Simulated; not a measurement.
# Timings for BeHgSe2: PBE, G₀W₀@PBE and more

The system is a crystal of composition BeHgSe2. A run at the G₀W₀@PBE level (4 atoms, 4×4×2 k mesh) finished in 16 min, on 2 threads of an Arm Neoverse V1.

Cell: 4 atoms, space group P-4m2, edges of 3.917, 3.917 and 5.914 Å, angles of 90°, 22.68 Å³ per atom. Single points, computed with an electronic-structure code. Settings: no spin polarisation.

| Method | Basis | k mesh | Gap (eV) | Pressure (GPa) | Largest force (eV/Å) | Wall time | Hardware | Notes |
| --- | --- | --- | --- | --- | --- | --- | --- | --- |
| PBE | PAW, 420 eV | 6×6×4 | 0.59 | 1.4 | 0.141 | 5.5 s | 2 threads, Arm Neoverse V1 | also forces, stress and bands on a path |
| r²SCAN | PAW, 500 eV | 6×6×4 | 0.97 | 0.0 | 0.000 | 12 s | 2 threads, Arm Neoverse V1 | also forces, stress and bands on a path |
| HSE06 | PAW, 420 eV | 4×4×2 | 1.46 | −0.3 | 0.047 | 31 s | 4 threads, Arm Neoverse V1 | also forces, stress, bands on a path and fields on a grid |
| G₀W₀@HSE06 | PAW, 420 eV | 4×4×2 | 1.72 | – | – | 7.7 min | 2 threads, Arm Neoverse V1 | 341 empty bands; screening to 140 eV; contour deformation |
| G₀W₀@LDA | PAW, 420 eV | 4×4×2 | 1.03 | – | – | 4.4 min | 2 threads, Arm Neoverse V1 | 341 empty bands; screening to 140 eV; contour deformation |
| G₀W₀@PBE | PAW, 420 eV | 4×4×2 | 1.15 | – | – | 16 min | 2 threads, Arm Neoverse V1 | 626 empty bands; screening to 210 eV; contour deformation |

No ratio to PBE is drawn for the higher levels, since the runs differ in hardware or settings. The 1.72 eV of G₀W₀@HSE06 is a quasiparticle gap; its starting point has 1.46 eV.

The G₀W₀@PBE run was launched with `dft run input.yaml --threads 2 --pin off --max-ram 3686MiB --backend cpu --events-out ev --progress --plain --runs-dir out`.

Each time is the wall time of a single run on a shared host, where other jobs can slow it. The program was a development build of December 2026, and later builds may differ in speed. Gaps are read on the k mesh, which can miss the band edges. Results belong to these settings; their convergence is not shown here.
